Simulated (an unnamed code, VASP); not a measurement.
# CsHO at 2 levels of theory: results, times and hardware

The system is a crystal of composition CsHO. A relaxation of cell and atoms at the r²SCAN+rVV10 level (6 atoms, 12×12×4 k mesh) needed 36 min in VASP, with 1 MPI rank on an Intel Xeon.

Starting cell: 6 atoms, space group P6_3/mmc, edges of 3.333, 3.333 and 9.000 Å, angles of 90°, 90° and 120°, 14.43 Å³ per atom. Relaxation of cell and atoms, run with VASP 6.6.1. Settings: plane waves to 660 eV with PAW (Cs_sv, H, O); a 12×12×4 k mesh; no spin polarisation. r²SCAN+rVV10 took 36 min with 1 MPI rank on an Intel Xeon. Result: relaxed volume 14.97 Å³/atom, gap 0.11 eV.

The time of r²SCAN+rVV10 includes a first relaxation with PBE, which took 4.5 min.

Starting cell: 6 atoms, space group P1, edges of 3.348, 3.320 and 9.000 Å, angles of 90.7°, 88.3° and 120.4°, 14.37 Å³ per atom. Relaxation of cell and atoms, computed with the unnamed code. Settings: plane waves to 420 eV with PAW; a 6×6×2 k mesh; no spin polarisation; PBEsol. Result: relaxed volume 19.78 Å³/atom, gap 3.30 eV.

Each step of the r²SCAN+rVV10 run was launched with `mpirun -np 1 vasp_std > vasp.out`.

Each time is the wall time of a single run on a host shared with other jobs, which makes it rough. The unnamed code was a development build of December 2026. Gaps are read on the k mesh, which can miss the band edges. Results belong to these settings; their convergence is not shown here.
